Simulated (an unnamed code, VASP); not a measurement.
# The cost of calculations on Mg2SiSe4

The system is a crystal of composition Mg2SiSe4. A relaxation of cell and atoms at the r²SCAN+rVV10 level (7 atoms, 4×4×6 k mesh) needed 91 min in VASP, with 1 MPI rank on an AMD EPYC (Zen 5).

Starting cell: 7 atoms, space group P-42m, edges of 6.099, 6.099 and 4.820 Å, angles of 90°, 25.61 Å³ per atom. Relaxation of cell and atoms, run with VASP 6.6.1. Settings: plane waves to 660 eV with PAW (Mg, Se, Si); a 4×4×6 k mesh; no spin polarisation. r²SCAN+rVV10 took 91 min with 1 MPI rank on an AMD EPYC (Zen 5). Result: relaxed volume 25.74 Å³/atom, gap 2.31 eV.

The time of r²SCAN+rVV10 includes a first relaxation with PBE, which took 8.7 min.

Starting cell: 7 atoms, space group P-42m, edges of 5.486, 5.486 and 5.716 Å, angles of 90°, 24.58 Å³ per atom. Relaxation of cell and atoms, computed with the unnamed code. Further output: fields on a grid. Settings: plane waves to 420 eV with PAW; a 4×4×4 k mesh; no spin polarisation; PBEsol. Result: relaxed volume 25.61 Å³/atom, gap 1.94 eV.

Each step of the r²SCAN+rVV10 run was launched with `mpirun -np 1 vasp_std > vasp.out`.

Each time is the wall time of a single run on a host shared with other jobs, which makes it rough. The unnamed code was a development build of December 2026. Gaps are read on the k mesh, which can miss the band edges. Results belong to these settings; their convergence is not shown here.
